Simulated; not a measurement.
# Timings for GaBGeH: r²SCAN, CCSD(T) and more

GaBGeH (SMILES [BH]=[Ge+][Ga]) has 4 atoms, and is taken here with a charge of +1 and with spin multiplicity 3, which need not be its ground state. A run at the CCSD(T)/def2-TZVPP level (141 basis functions) finished in 33 s, on 2 threads of an Intel Xeon Platinum 8488C (Sapphire Rapids). Every run below took under a minute.

Neighbour distances: Ga–Ge 2.90 Å, B–Ge 1.92 Å, B–H 1.18 Å. Single points, run with an electronic-structure code. Settings: unrestricted. Hardware for each run: 2 threads of an Intel Xeon Platinum 8488C (Sapphire Rapids).
- PBE0 (def2-TZVPD, 154 functions; also forces): 23 s; energy −4026.41706 hartree
- CCSD(T) (def2-TZVPP, 141 functions; 19 frozen orbitals): 33 s; energy −4024.10044 hartree, correlation energy −0.50231 hartree

No cost ratio is given, since the runs differ in settings.

Another geometry was used too. Neighbour distances: Ga–Ge 3.00 Å, B–Ge 1.89 Å, B–H 1.15 Å. Single point, computed with an electronic-structure code. Settings: def2-SVP (83 functions); unrestricted; no search from other starts. r²SCAN-D4 took 2.3 s on 2 threads of an Intel Xeon Platinum 8488C (Sapphire Rapids). Result: energy −4026.39472 hartree.

The CCSD(T)/def2-TZVPP run was launched with `dft run input.yaml --threads 2 --pin off --max-ram 4350MiB --events-out events.jsonl --progress --plain --runs-dir runs`.

Each time is the wall time of a single run on a shared host, where other jobs can slow it. The times of the program are those of a development build of December 2026. Unless noted, its times include a search for a lower state from other starts. The results hold for the settings shown, and need not be converged.
